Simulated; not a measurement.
# What PBE and B3LYP cost for C2H5BS

C2H5BS (SMILES SC1BC1) has 9 atoms, and is taken here as neutral and with spin multiplicity 1. A geometry optimisation at the B3LYP-D4/def2-SVP level (85 basis functions) needed 53 s, on 2 threads of an Arm Neoverse V1.

Neighbour distances at the start include: C–S 1.79 Å, C–C 1.43 Å, B–C 1.52 to 1.59 Å, S–H 1.46 Å. Geometry optimisations, run with an electronic-structure code. Settings: def2-SVP (85 functions). Each run used 2 threads of an Arm Neoverse V1.

| Method | Energy (hartree) | Dipole (D) | Wall time | Notes |
| --- | --- | --- | --- | --- |
| PBE-D4 | −501.68702 | 1.75 | 29 s |  |
| B3LYP-D4 | −502.02968 | 1.61 | 53 s | unrestricted |

No cost ratio is given, since the runs differ in settings.

The B3LYP-D4 run was launched with `dft run input.yaml --threads 2 --pin off --max-ram 3072MiB --backend cpu --events-out ev --progress --plain --runs-dir out`.

Times are wall-clock times, each measured once on a shared host, where other jobs can slow it. The times of the program are those of a development build of December 2026. Unless noted, its times include a search for a lower state from other starts. The results hold for the settings shown, and need not be converged.
